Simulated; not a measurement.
# Timings for LiRh3: PBE and r²SCAN

The system is a crystal of composition LiRh3. A relaxation of cell and atoms at the r²SCAN level (4 atoms, 12×12×12 k mesh) took 35 s, on 1 thread of an Intel Xeon 6975P-C (Granite Rapids). Every run below took under a minute.

Starting cell: 4 atoms, space group Pm-3m, edges of 4.046 Å, angles of 90°, 16.55 Å³ per atom. Relaxation of cell and atoms, computed with an electronic-structure code. Settings: plane waves to 500 eV with PAW; a 12×12×12 k mesh; no spin polarisation. r²SCAN took 35 s on 1 thread of an Intel Xeon 6975P-C (Granite Rapids). Result: relaxed volume 16.61 Å³/atom, no gap.

Starting cell: 4 atoms, space group Pm-3m, edges of 3.745 Å, angles of 90°, 13.13 Å³ per atom. Relaxation of cell and atoms, run with an electronic-structure code. Settings: plane waves to 420 eV with PAW; a 4×4×4 k mesh; no spin polarisation. PBE took 3.5 s on 1 thread of an Intel Xeon 6975P-C (Granite Rapids). Result: relaxed volume 13.53 Å³/atom, no gap.

The r²SCAN run was launched with `dft run input.yaml --threads 1 --pin off --max-ram 2560MiB --backend cpu --events-out ev --progress --plain --runs-dir out`.

Times are wall-clock times, each measured once on a shared host, where other jobs can slow it. The program was a development build of December 2026, and later builds may differ in speed. Results belong to these settings; their convergence is not shown here.
